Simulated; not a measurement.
# The cost of calculations on CH6BFMgSi

CH6BFMgSi has 11 atoms, and is taken here as neutral and with spin multiplicity 1. A run at the r²SCAN-D4/def2-SVP level (108 basis functions) finished in 2.1 s, on 2 threads of an Arm Neoverse V1.

Neighbour distances include: Mg–Si 2.74 Å, Mg–F 1.75 Å, Si–C 1.91 Å, B–Si 1.91 Å. Single points, computed with an electronic-structure code. Each one ran with 2 threads of an Arm Neoverse V1.
- r²SCAN-D4 (def2-SVP, 108 functions; no search from other starts): 2.1 s; energy −655.57751 hartree
- HF (STO-3G, 39 functions): 0.18 s; energy −645.99789 hartree

No cost ratio is given, since the runs differ in settings.

The r²SCAN-D4/def2-SVP run was launched with `dft run input.yaml --threads 2 --pin off --max-ram 4350MiB --events-out events.jsonl --progress --plain --runs-dir runs`.

Times are wall-clock times, each measured once on a host shared with other jobs, which makes it rough. The times of the program are those of a development build of December 2026. Unless noted, its times include a search for a lower state from other starts. Results belong to these settings; their convergence is not shown here.
